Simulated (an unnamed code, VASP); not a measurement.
How long does B3LYP take for Rb?

The system is a crystal of composition Rb. A run at the B3LYP level (4 atoms, 5×5×2 k mesh) needed 2.5 h in VASP, with 1 MPI rank on an Intel Xeon.

Cell: 4 atoms, space group P6_3/mmc, edges of 5.089, 5.089 and 16.884 Å, angles of 90°, 90° and 120°, 94.66 Å³ per atom. Single points with forces and stress, computed with VASP 6.6.1. Settings: a 5×5×2 k mesh; no spin polarisation.

Method  Basis                Gap (eV)  Pressure (GPa)  Wall time  Hardware                      Notes
LDA     PAW (Rb_sv), 500 eV  none      −0.5            64 s       1 MPI rank, AMD EPYC (Zen 5)  also fields on a grid
r²SCAN  PAW (Rb_sv), 550 eV  none      0.0             8.1 min    1 MPI rank, Intel Xeon
B3LYP   PAW (Rb_sv), 400 eV  none      0.0             2.5 h      1 MPI rank, Intel Xeon

No ratio to LDA is drawn for r²SCAN or B3LYP, since the runs differ in hardware and settings. The times of r²SCAN and B3LYP include a first step with PBE, which took 77 s and 52 s.

Starting cell: 2 atoms, space group P6_3/mmc, edges of 4.693, 4.693 and 7.757 Å, angles of 90°, 90° and 120°, 73.99 Å³ per atom. Relaxation of cell and atoms, run with the unnamed code. Settings: plane waves to 500 eV with PAW; a 12×12×6 k mesh; no spin polarisation; r²SCAN. Result: relaxed volume 94.98 Å³/atom, no gap.

Each step of the B3LYP run was launched with:
    mpirun -np 1 vasp_std > vasp.out

Times are wall-clock times, each measured once on a shared host, where other jobs can slow it. Results belong to these settings; their convergence is not shown here.
